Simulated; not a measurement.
# What PBE and CCSD(T) cost for TeCl4

TeCl4 has 5 atoms, and is taken here with a charge of +1 and with spin multiplicity 2. A run at the CCSD(T)/def2-SVP level (98 basis functions) finished in 15 s, on 4 threads of an Arm Neoverse V2, building on an earlier run. Every run below took under a minute.

Neighbour distances: Te–Cl 2.38 to 2.47 Å. Single points, run with an electronic-structure code. Settings: unrestricted; no search from other starts; core potential; started from an earlier run. Hardware for each run: 4 threads of an Arm Neoverse V2.

| Method | Basis | Energy (hartree) | Correlation energy (hartree) | Wall time | Notes |
| --- | --- | --- | --- | --- | --- |
| PBE-D4 | def2-TZVP (198 functions) | −2107.84444 | – | 3.6 s |  |
| r²SCAN-D4 | def2-TZVP (198 functions) | −2108.55845 | – | 8.0 s |  |
| PBE0-D4 | def2-TZVP (198 functions) | −2107.97637 | – | 6.5 s |  |
| CCSD(T) | def2-SVP (98 functions) | −2104.78598 | −0.72639 | 15 s | 24 frozen orbitals |

No ratio to PBE-D4/def2-TZVP is drawn for r²SCAN-D4/def2-TZVP, PBE0-D4/def2-TZVP or CCSD(T)/def2-SVP, because of different settings or a start from an earlier run. ⟨S²⟩ of the unrestricted determinant reaches 0.91, against 0.75 for a pure spin state.

The CCSD(T)/def2-SVP run was launched with `dft run in.yaml --threads 4 --pin off --events-out ev --progress --plain --max-ram 3916MiB`.

Times are wall-clock times, each measured once on a shared host, where other jobs can slow it. The times of the program are those of a development build of December 2026. Results belong to these settings; their convergence is not shown here.
